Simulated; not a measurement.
The cost of calculations on BeN

BeN has 2 atoms, and is taken here with a charge of +1 and with spin multiplicity 5, which need not be its ground state. A run at the CCSD(T)/def2-QZVPP level (93 basis functions) took 1.2 s, on 4 threads of an Arm Neoverse V1. Every run below took under ten seconds.

Neighbour distances: Be–N 1.60 Å. Single points, run with an electronic-structure code. Settings: def2-QZVPP (93 functions); unrestricted.

Method   Energy (hartree)  Correlation energy (hartree)  Wall time  Hardware                    Notes
BLYP     −68.91709         –                             1.1 s      1 thread, Arm Neoverse V1
PBE      −68.83226         –                             1.1 s      1 thread, Arm Neoverse V1
B97M-V   −68.95268         –                             2.6 s      1 thread, Arm Neoverse V1
r²SCAN   −68.90804         –                             2.4 s      1 thread, Arm Neoverse V1
HF       −68.67495         –                             0.49 s     1 thread, Arm Neoverse V1
B3LYP    −68.93927         –                             1.2 s      1 thread, Arm Neoverse V1
PBE0     −68.85057         –                             1.1 s      1 thread, Arm Neoverse V1
ωB97M-V  −68.91394         –                             3.2 s      1 thread, Arm Neoverse V1
B2PLYP   −68.88573         –                             1.5 s      1 thread, Arm Neoverse V1   2 frozen orbitals
CCSD(T)  −68.79671         −0.12176                      1.2 s      4 threads, Arm Neoverse V1  2 frozen orbitals

No ratio to PBE is drawn for the higher levels, because of different hardware or searches for a lower state.

The CCSD(T) run was launched with:
    dft run in.yaml --threads 4 --pin off --events-out ev --progress --plain --max-ram 9574MiB

Each time is the wall time of a single run on a host shared with other jobs, which makes it rough. The times of the program are those of a development build of December 2026. Unless noted, its times include a search for a lower state from other starts. Results belong to these settings; their convergence is not shown here.
